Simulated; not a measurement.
What r²SCAN and HSE06 cost for Sr3Zn3P2TeO14

The system is a periodic cell of composition Sr3Zn3P2TeO14. A run at the HSE06 level (23 atoms, 6×6×2 k mesh) took 7.0 min, on 6 threads of an AMD EPYC 9R45 (Zen 5).

Cell: 23 atoms, space group P321, edges of 8.291, 8.291 and 5.190 Å, angles of 90°, 90° and 120°, 13.43 Å³ per atom. Single points with forces, stress, DOS, Bader charges, populations and fields on a grid, computed with an electronic-structure code. Settings: no spin polarisation. Each run used 6 threads of an AMD EPYC 9R45 (Zen 5).

Method  Basis                         k mesh  Gap (eV)  Pressure (GPa)  Largest force (eV/Å)  Wall time  Notes
r²SCAN  PAW (an earlier set), 500 eV  6×6×6   3.74      0.0             0.008                 72 s       also bands on a path
HSE06   PAW (an earlier set), 420 eV  6×6×2   5.02      0.0             0.332                 7.0 min    also bands on a path
PBE0    PAW (an earlier set), 420 eV  6×6×2   5.77      −0.2            0.326                 2.3 min

No ratio to r²SCAN is drawn for HSE06 or PBE0, since the runs differ in settings.

Starting cell: 23 atoms, space group P321, edges of 8.277, 8.277 and 5.176 Å, angles of 90°, 90° and 120°, 13.35 Å³ per atom. Relaxation of cell and atoms, computed with an electronic-structure code. Settings: plane waves to 500 eV with PAW (an earlier set); a 6×6×2 k mesh; no spin polarisation. r²SCAN took 58 s on 6 threads of an AMD EPYC 9R45 (Zen 5). Result: relaxed volume 13.43 Å³/atom, gap 3.74 eV.

The HSE06 run was launched with:
    dft run input.yaml --threads 6 --pin off --max-ram 14336MiB --backend cpu --events-out ev --progress --plain --runs-dir out

Times are wall-clock times, each measured once on a shared host, where other jobs can slow it. The program was a development build of December 2026, and later builds may differ in speed. Gaps are read on the k mesh, which can miss the band edges. The results hold for the settings shown, and need not be converged.
